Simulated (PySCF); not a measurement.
# C8H13P: results and run times by method

C8H13P (SMILES C#CPC1CCCCC1) has 22 atoms, and is taken here as neutral and with spin multiplicity 1. An NMR calculation at the B3LYP/pcSseg-1 level (225 basis functions) took 43 s in PySCF, on 1 thread of an Arm Neoverse V2. Every run below took under a minute.

Neighbour distances: C–P 1.77 to 1.87 Å, C–C 1.22 to 1.53 Å, P–H 1.43 Å, C–H 1.07 to 1.11 Å. NMR calculations, run with PySCF 2.14.0 (with in-house routines). Settings: pcSseg-1 (225 functions); density fitting. Each run used 1 thread of an Arm Neoverse V2.
- B3LYP: 43 s; mean C shielding 131.5 ppm, mean H shielding 29.61 ppm, HOMO–LUMO gap 6.30 eV
- PBE0 (continuum solvent, dimethylsulfoxide; also field gradients): 47 s; mean C shielding 137.7 ppm, mean H shielding 29.40 ppm, HOMO–LUMO gap 6.78 eV

No ratio is drawn from the two times, since the runs differ in settings.

Times are wall-clock times, each measured once on a host shared with other jobs, which makes it rough. The results hold for the settings shown, and need not be converged.
